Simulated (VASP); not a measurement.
# What PBE and HSE06 cost for Fr

The system is a crystal of composition Fr. A run at the HSE06 level (1 atom, 4×4×4 k mesh) needed 2.7 min in VASP, with 1 MPI rank on an Intel Xeon. Every run below took under five minutes.

Cell: 1 atom, space group Fm-3m, edges of 5.933 Å, angles of 60°, 147.68 Å³ per atom. Single points, computed with VASP 6.6.1. Settings: no spin polarisation. Each one ran with 1 MPI rank on an Intel Xeon.

| Method | Basis | k mesh | Gap (eV) | Pressure (GPa) | Wall time |
| --- | --- | --- | --- | --- | --- |
| PBE | PAW (Fr_sv), 500 eV | 4×4×4 | none | −0.3 | 11 s |
| r²SCAN | PAW (Fr_sv), 550 eV | 10×10×10 | none | −0.3 | 4.6 min |
| HSE06 | PAW (Fr_sv), 400 eV | 4×4×4 | none | −0.3 | 2.7 min |

No ratio to PBE is drawn for r²SCAN or HSE06, since the runs differ in settings. The times of r²SCAN and HSE06 include a first step with PBE, which took 52 s and 6.2 s.

Each step of the HSE06 run was launched with `mpirun -np 1 vasp_std > vasp.out`.

Times are wall-clock times, each measured once on a host shared with other jobs, which makes it rough. The results hold for the settings shown, and need not be converged.
